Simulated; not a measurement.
# How long does r²SCAN take for Ga2H3OCl?

Ga2H3OCl has 7 atoms, and is taken here as neutral and with spin multiplicity 1. A run at the r²SCAN-D4/def2-SVP level (111 basis functions) needed 1.1 s, on 2 threads of an Intel Xeon 6975P-C (Granite Rapids). Every run below took under ten seconds.

Neighbour distances: Ga–Cl 2.08 Å, Ga–O 1.87 to 2.13 Å, Ga–H 1.56 to 1.57 Å, O–H 0.96 Å. Single points, computed with an electronic-structure code. Hardware for each run: 2 threads of an Intel Xeon 6975P-C (Granite Rapids).
- r²SCAN-D4 (def2-SVP, 111 functions; no search from other starts): 1.1 s; energy −4386.25405 hartree, HOMO–LUMO gap 3.64 eV
- HF (STO-3G, 53 functions): 0.84 s; energy −4331.99364 hartree

No ratio is drawn from the two times, since the runs differ in settings.

The r²SCAN-D4/def2-SVP run was launched with `dft run input.yaml --threads 2 --pin off --max-ram 4350MiB --events-out events.jsonl --progress --plain --runs-dir runs`.

Each time is the wall time of a single run on a host shared with other jobs, which makes it rough. The program was a development build of December 2026, and later builds may differ in speed. Unless noted, its times include a search for a lower state from other starts. Results belong to these settings; their convergence is not shown here.
